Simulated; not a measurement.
# MgY3: results and run times by method

The system is a crystal of composition MgY3. A run at the HSE06 level (4 atoms, 6×6×6 k mesh) took 3.9 min, on 1 thread of an Intel Xeon at 2.3 GHz. Every run below took under five minutes.

Cell: 4 atoms, space group I4/mmm, edges of 6.021 Å, angles of 131.4°, 131.4° and 71.2°, 30.07 Å³ per atom. Single points with forces and stress, run with an electronic-structure code. Settings: no spin polarisation. Each run used 1 thread of an Intel Xeon at 2.3 GHz.

| Method | Basis | k mesh | Gap (eV) | Pressure (GPa) | Wall time | Notes |
| --- | --- | --- | --- | --- | --- | --- |
| PBE | PAW, 420 eV | 6×6×6 | none | −0.1 | 7.6 s |  |
| r²SCAN | PAW, 500 eV | 12×12×12 | none | 0.4 | 61 s |  |
| HSE06 | PAW, 420 eV | 6×6×6 | none | 0.9 | 3.9 min | also fields on a grid |

No ratio to PBE is drawn for r²SCAN or HSE06, since the runs differ in settings. A busy host probably lengthened the run of PBE.

The HSE06 run was launched with `dft run input.yaml --threads 1 --pin off --max-ram 3072MiB --backend cpu --events-out ev --progress --plain --runs-dir out`.

Each time is the wall time of a single run on a shared host, where other jobs can slow it. The program was a development build of December 2026, and later builds may differ in speed. Results belong to these settings; their convergence is not shown here.
